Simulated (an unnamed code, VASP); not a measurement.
# The cost of calculations on Mn3RhN

The system is a periodic cell of composition Mn3RhN. A run at the r²SCAN level (5 atoms, 7×7×7 k mesh) needed 3.1 min in VASP, with 1 MPI rank on an AMD EPYC 9R14 (Zen 4).

Starting cell: 5 atoms, edges of 3.885, 3.885 and 3.860 Å, angles of 90°, 11.65 Å³ per atom. Relaxation of cell and atoms, computed with the unnamed code. Further output: populations. Settings: plane waves to 420 eV with PAW; a 10×10×10 k mesh; spin-polarised; PBE. Result: relaxed volume 11.58 Å³/atom, no gap, net moment 2.82 μB.

Another cell: 5 atoms, space group Pm-3m, edges of 3.891 Å, angles of 90°, 11.78 Å³ per atom. Single point with fields on a grid, computed with VASP 6.6.1. Settings: plane waves to 660 eV with PAW (Mn_pv, N, Rh_pv); a 7×7×7 k mesh; no spin polarisation. r²SCAN took 3.1 min with 1 MPI rank on an AMD EPYC 9R14 (Zen 4). Result: no gap, pressure −30.1 GPa.

The time of r²SCAN includes a first step with PBE, which took 44 s.

Each step of the r²SCAN run was launched with `mpirun -np 1 vasp_std > vasp.out`.

Each time is the wall time of a single run on a shared host, where other jobs can slow it. The unnamed code was a development build of December 2026. Results belong to these settings; their convergence is not shown here.
